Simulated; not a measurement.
# What r²SCAN and CCSD(T) cost for C4H4N2

C4H4N2 (SMILES N#CC=CC=N) has 10 atoms, and is taken here as neutral and with spin multiplicity 1. A run at the CCSD(T)/def2-SVP level (104 basis functions) needed 9.3 s, on 4 threads of an Arm Neoverse N1.

Neighbour distances: C–N 1.16 to 1.28 Å, C–C 1.35 to 1.47 Å, N–H 1.03 Å, C–H 1.09 to 1.10 Å. Single points, computed with an electronic-structure code. Each one ran with 4 threads of an Arm Neoverse N1.

| Method | Basis | Energy (hartree) | Correlation energy (hartree) | Wall time | Notes |
| --- | --- | --- | --- | --- | --- |
| MP2 | def2-TZVPP (242 functions) | −263.75599 | −1.00822 | 5.7 s | 6 frozen orbitals |
| CCSD(T) | def2-SVP (104 functions) | −263.34784 | −0.90232 | 9.3 s | 6 frozen orbitals |

No ratio is drawn from the two times, since the runs differ in settings.

Another geometry was used too. Neighbour distances: C–N 1.15 to 1.26 Å, C–C 1.34 to 1.46 Å, N–H 1.02 Å, C–H 1.08 to 1.09 Å. Single point, run with an electronic-structure code. Settings: def2-SVP (104 functions); no search from other starts. r²SCAN-D4 took 1.7 s on 4 threads of an Arm Neoverse N1. Result: energy −263.91851 hartree.

The CCSD(T)/def2-SVP run was launched with `dft run input.yaml --threads 4 --pin off --max-ram 8700MiB --events-out events.jsonl --progress --plain --runs-dir runs`.

Times are wall-clock times, each measured once on a host shared with other jobs, which makes it rough. The program was a development build of December 2026, and later builds may differ in speed. Unless noted, its times include a search for a lower state from other starts. The results hold for the settings shown, and need not be converged.
